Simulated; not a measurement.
# What PBE and r²SCAN cost for BaGa2

The system is a crystal of composition BaGa2. A relaxation of cell and atoms at the r²SCAN level (3 atoms, 12×12×10 k mesh) finished in 1.8 min, on 1 thread of an Arm Neoverse V1. Every run below took under five minutes.

Starting cell: 3 atoms, space group P6/mmm, edges of 4.403, 4.403 and 5.186 Å, angles of 90°, 90° and 120°, 29.02 Å³ per atom. Relaxations of cell and atoms, computed with an electronic-structure code. Settings: a 12×12×10 k mesh; no spin polarisation.
- PBE (plane waves to 420 eV with PAW): 26 s on 1 thread of an AMD EPYC 9R14 (Zen 4); relaxed volume 29.45 Å³/atom, no gap
- r²SCAN (plane waves to 500 eV with PAW): 1.8 min on 1 thread of an Arm Neoverse V1; relaxed volume 28.86 Å³/atom, no gap

No cost ratio is given, since the runs differ in hardware and settings.

The r²SCAN run was launched with `dft run input.yaml --threads 1 --pin off --max-ram 2560MiB --backend cpu --events-out ev --progress --plain --runs-dir out`.

Each time is the wall time of a single run on a shared host, where other jobs can slow it. The program was a development build of December 2026, and later builds may differ in speed. The results hold for the settings shown, and need not be converged.
